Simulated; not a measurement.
# How long does PBE0 take for AlN2H6F?

AlN2H6F has 10 atoms, and is taken here as neutral and with spin multiplicity 1. A geometry optimisation at the PBE0-D4/def2-SVP level (90 basis functions) took 48 s, on 2 threads of an Intel Xeon 6975P-C (Granite Rapids). Every run below took under five minutes.

Neighbour distances at the start: Al–N 1.77 Å, Al–H 1.55 Å, F–H 0.91 Å, N–H 1.01 Å. No bond of normal length joins AlN2H5 and HF, which come within 1.92 Å. Geometry optimisation, run with an electronic-structure code. Settings: def2-SVP (90 functions). PBE0-D4 took 48 s on 2 threads of an Intel Xeon 6975P-C (Granite Rapids). Result: energy −454.87774 hartree, dipole 0.24 D.

Neighbour distances at the start: Al–N 1.78 Å, Al–H 1.55 Å, F–H 0.92 Å, N–H 1.01 Å. No bond of normal length joins AlN2H5 and HF, which come within 1.92 Å. Geometry optimisation, run with an electronic-structure code. Settings: 6-31G* (76 functions). r²SCAN took 94 s on 2 threads of an Arm Neoverse V2. Result: energy −455.34213 hartree, dipole 2.43 D.

The PBE0-D4/def2-SVP run was launched with `dft run input.yaml --threads 2 --pin off --max-ram 3072MiB --backend cpu --events-out ev --progress --plain --runs-dir out`.

Each time is the wall time of a single run on a shared host, where other jobs can slow it. The times of the program are those of a development build of December 2026. Unless noted, its times include a search for a lower state from other starts. Results belong to these settings; their convergence is not shown here.
